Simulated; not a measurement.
# Timings for InN2: PBE, PBE0 and more

InN2 has 3 atoms, and is taken here with a charge of +1 and with spin multiplicity 3, which need not be its ground state. A run at the PBE0-D4/def2-TZVP level (112 basis functions) needed 1.8 s, on 4 threads of an Intel Xeon Platinum 8488C (Sapphire Rapids). Every run below took under ten seconds.

Neighbour distances: N–N 1.11 Å. No bond of normal length joins In and N2, which come within 2.84 Å. Single points, run with an electronic-structure code. Settings: def2-TZVP (112 functions); unrestricted; no search from other starts; core potential. Hardware for each run: 4 threads of an Intel Xeon Platinum 8488C (Sapphire Rapids).

| Method | Energy (hartree) | Wall time | Notes |
| --- | --- | --- | --- |
| PBE-D4 | −299.17390 | 0.95 s | started from an earlier run |
| r²SCAN-D4 | −299.30299 | 2.9 s | started from an earlier run |
| PBE0-D4 | −299.16787 | 1.8 s |  |

No ratio to PBE-D4 is drawn for r²SCAN-D4 or PBE0-D4, because of different settings or a start from an earlier run.

The PBE0-D4 run was launched with `dft run in.yaml --threads 4 --pin off --events-out ev --progress --plain --max-ram 3916MiB`.

Each time is the wall time of a single run on a host shared with other jobs, which makes it rough. The times of the program are those of a development build of December 2026. The results hold for the settings shown, and need not be converged.
